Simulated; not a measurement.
# The cost of calculations on CH3AlOSn

CH3AlOSn has 7 atoms, and is taken here as neutral and with spin multiplicity 1. A run at the r²SCAN-D4/def2-SVP level (87 basis functions) needed 2.9 s, on 1 thread of an Arm Neoverse V1. Every run below took under ten seconds.

Neighbour distances include: Sn–C 2.05 Å, Al–O 1.64 Å, C–O 1.37 Å, Al–H 1.53 Å. Single points, run with an electronic-structure code. Each run used 1 thread of an Arm Neoverse V1.

| Method | Basis | Energy (hartree) | Wall time | Notes |
| --- | --- | --- | --- | --- |
| r²SCAN-D4 | def2-SVP (87 functions) | −571.63666 | 2.9 s | no search from other starts; core potential |
| HF | STO-3G (49 functions) | −6315.19666 | 0.81 s |  |

No ratio is drawn from the two times, since the runs differ in settings.

The r²SCAN-D4/def2-SVP run was launched with `dft run input.yaml --threads 1 --pin off --max-ram 2610MiB --events-out events.jsonl --progress --plain --runs-dir runs`.

Each time is the wall time of a single run on a shared host, where other jobs can slow it. The program was a development build of December 2026, and later builds may differ in speed. Unless noted, its times include a search for a lower state from other starts. The results hold for the settings shown, and need not be converged.
